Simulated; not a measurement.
# ZrGeF4 at 2 levels of theory: results, times and hardware

The system is a crystal of composition ZrGeF4. A run at the r²SCAN level (6 atoms, 12×12×4 k mesh) needed 32 s, on 1 thread of an Arm Neoverse V2.

Starting cell: 6 atoms, space group P-3m1, edges of 3.839, 3.839 and 8.729 Å, angles of 90°, 90° and 120°, 18.57 Å³ per atom. Relaxation of cell and atoms, computed with an electronic-structure code. Further output: fields on a grid. Settings: plane waves to 420 eV with PAW; a 12×12×4 k mesh; no spin polarisation. PBE took 1.8 min on 1 thread of an Arm Neoverse V2. Result: relaxed volume 18.33 Å³/atom, no gap.

Another cell: 6 atoms, space group P-3m1, edges of 3.818, 3.818 and 8.714 Å, angles of 90°, 90° and 120°, 18.33 Å³ per atom. Single point with forces and stress, computed with an electronic-structure code. Settings: plane waves to 500 eV with PAW; a 12×12×4 k mesh; no spin polarisation. r²SCAN took 32 s on 1 thread of an Arm Neoverse V2. Result: no gap, pressure −2.3 GPa, largest force 0.241 eV/Å.

The r²SCAN run was launched with `dft run input.yaml --threads 1 --pin off --max-ram 2560MiB --backend cpu --events-out ev --progress --plain --runs-dir out`.

Each time is the wall time of a single run on a host shared with other jobs, which makes it rough. The times of the program are those of a development build of December 2026. Results belong to these settings; their convergence is not shown here.
